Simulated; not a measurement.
# C2H22Si8 at 3 levels of theory: results, times and hardware

C2H22Si8 has 32 atoms, and is taken here with a charge of +1 and with spin multiplicity 2. A run at the B3LYP-D4/def2-SVP level (282 basis functions) needed 34 s, on 6 threads of an Intel Xeon at 2.5 GHz, building on an earlier run. Every run below took under a minute.

Neighbour distances: Si–Si 2.35 to 2.36 Å, Si–C 1.90 Å, Si–H 1.51 Å, C–H 1.11 Å. Single points, run with an electronic-structure code. Settings: def2-SVP (282 functions); unrestricted; no search from other starts. Hardware for each run: 6 threads of an Intel Xeon at 2.5 GHz.
- PBE-D4 (started from an earlier run): 18 s; energy −2402.99354 hartree
- B3LYP-D4 (started from an earlier run): 34 s; energy −2404.52092 hartree
- PBE0-D4: 37 s; energy −2403.24572 hartree

No ratio to PBE-D4 is drawn for B3LYP-D4 or PBE0-D4, because of different settings or a start from an earlier run.

The B3LYP-D4 run was launched with `dft run in.yaml --threads 6 --pin off --events-out ev --progress --plain --max-ram 7833MiB`.

Times are wall-clock times, each measured once on a host shared with other jobs, which makes it rough. The times of the program are those of a development build of December 2026. The results hold for the settings shown, and need not be converged.
